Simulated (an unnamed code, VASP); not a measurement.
# The cost of calculations on Cu2GeCl4

The system is a crystal of composition Cu2GeCl4. A relaxation of cell and atoms at the r²SCAN+rVV10 level (7 atoms, 6×6×6 k mesh) finished in 2.2 min in the unnamed code, on 4 threads of an Arm Neoverse V1.

Starting cell: 7 atoms, space group I-42m, edges of 6.817 Å, angles of 133.9°, 133.9° and 67.2°, 23.10 Å³ per atom. Relaxation of cell and atoms, run with the unnamed code. Settings: plane waves to 500 eV with PAW; a 6×6×6 k mesh; no spin polarisation. r²SCAN+rVV10 took 2.2 min on 4 threads of an Arm Neoverse V1. Result: relaxed volume 22.77 Å³/atom, gap 2.02 eV.

The cell is the same as at the start above. Single point with forces and stress, run with VASP 6.6.1. Settings: plane waves to 600 eV with PAW (Cl, Cu, Ge_d); a 6×6×6 k mesh; no spin polarisation; PBEsol with 1 MPI rank on an Intel Xeon. Result: gap 1.95 eV, pressure 0.2 GPa, largest force 0.025 eV/Å.

The r²SCAN+rVV10 run was launched with `dft run input.yaml --threads 4 --pin off --max-ram 4608MiB --backend cpu --events-out ev --progress --plain --runs-dir out`.

Each time is the wall time of a single run on a host shared with other jobs, which makes it rough. The times of the unnamed code are those of a development build of December 2026. Gaps are read on the k mesh, which can miss the band edges. Results belong to these settings; their convergence is not shown here.
